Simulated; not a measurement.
# Timings for Sn4O8: PBE, PBE0 and more

Sn4O8 has 12 atoms, and is taken here as neutral and with spin multiplicity 3, which need not be its ground state. A run at the PBE0-D4/def2-SVP level (216 basis functions) needed 11 s, on 4 threads of an AMD EPYC 9R45 (Zen 5). Every run below took under a minute.

Neighbour distances: Sn–Sn 3.30 to 3.44 Å, Sn–O 2.12 to 2.43 Å, O–O 1.32 to 1.55 Å. Single points, run with an electronic-structure code. Settings: def2-SVP (216 functions); unrestricted; no search from other starts; core potential. Each run used 4 threads of an AMD EPYC 9R45 (Zen 5).

| Method | Energy (hartree) | Wall time | Notes |
| --- | --- | --- | --- |
| PBE-D4 | −1457.86939 | 3.4 s | started from an earlier run |
| revPBE-D4 | −1458.49152 | 3.4 s | started from an earlier run |
| PBE0-D4 | −1457.78915 | 11 s |  |

No ratio to PBE-D4 is drawn for PBE0-D4, since the runs differ in settings.

The PBE0-D4 run was launched with `dft run in.yaml --threads 4 --pin off --events-out ev --progress --plain --max-ram 6963MiB`.

Times are wall-clock times, each measured once on a shared host, where other jobs can slow it. The times of the program are those of a development build of December 2026. Results belong to these settings; their convergence is not shown here.
